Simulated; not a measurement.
# The cost of calculations on C12H20Ge

C12H20Ge has 33 atoms, and is taken here with a charge of +1 and with spin multiplicity 2. A run at the PBE0-D4/def2-SVP level (300 basis functions) finished in 30 s, on 4 threads of an Arm Neoverse V2. Every run below took under a minute.

Neighbour distances: Ge–C 1.98 Å, C–C 1.34 to 1.49 Å, C–H 1.09 to 1.11 Å. Single points, computed with an electronic-structure code. Settings: def2-SVP (300 functions); unrestricted; no search from other starts. Each run used 4 threads of an Arm Neoverse V2.

| Method | Energy (hartree) | Wall time | Notes |
| --- | --- | --- | --- |
| PBE-D4 | −2544.43001 | 14 s | started from an earlier run |
| PBE0-D4 | −2544.54298 | 30 s |  |

No ratio is drawn from the two times, since the runs differ in settings.

The PBE0-D4 run was launched with `dft run in.yaml --threads 4 --pin off --events-out ev --progress --plain --max-ram 6963MiB`.

Each time is the wall time of a single run on a shared host, where other jobs can slow it. The program was a development build of December 2026, and later builds may differ in speed. Results belong to these settings; their convergence is not shown here.
